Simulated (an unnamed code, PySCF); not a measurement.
# How long does CCSD(T) take for C3H5FO2?

C3H5FO2 (SMILES OC1COC1F) has 11 atoms, and is taken here as neutral and with spin multiplicity 1. A run at the CCSD(T)/def2-SVP level (109 basis functions) finished in 13 s in the unnamed code, on 2 threads of an Arm Neoverse V2.

Neighbour distances include: C–F 1.36 Å, C–O 1.40 to 1.44 Å, C–C 1.53 to 1.55 Å, O–H 0.97 Å. Single points, run with the unnamed code. Hardware for each run: 2 threads of an Arm Neoverse V2.

| Method | Basis | Energy (hartree) | Correlation energy (hartree) | Wall time | Notes |
| --- | --- | --- | --- | --- | --- |
| MP2 | def2-TZVPP (256 functions) | −366.99821 | −1.21211 | 5.4 s | 6 frozen orbitals |
| CCSD(T) | def2-SVP (109 functions) | −366.36275 | −1.01828 | 13 s | 6 frozen orbitals |

No ratio is drawn from the two times, since the runs differ in settings.

Another geometry was used too. Neighbour distances include: C–F 1.36 Å, C–O 1.38 to 1.43 Å, C–C 1.54 Å, O–H 0.96 Å. NMR calculation, computed with PySCF 2.14.0 (with in-house routines). Settings: pcSseg-1 (127 functions); density fitting; continuum solvent, chloroform; ωB97X-D. Result: mean C shielding 95.0 ppm, mean H shielding 27.05 ppm, HOMO–LUMO gap 13.04 eV.

Another geometry was used too. Neighbour distances include: C–F 1.36 Å, C–O 1.39 to 1.43 Å, C–C 1.53 to 1.55 Å, O–H 0.96 Å. Single point, computed with the unnamed code. Settings: def2-SVP (109 functions); no search from other starts. r²SCAN-D4 took 1.6 s on 2 threads of an Arm Neoverse V2. Result: energy −367.10376 hartree, HOMO–LUMO gap 7.55 eV.

The CCSD(T)/def2-SVP run was launched with `dft run input.yaml --threads 2 --pin off --max-ram 5220MiB --events-out events.jsonl --progress --plain --runs-dir runs`.

Times are wall-clock times, each measured once on a shared host, where other jobs can slow it. The times of the unnamed code are those of a development build of December 2026. Unless noted, its times include a search for a lower state from other starts. The results hold for the settings shown, and need not be converged.
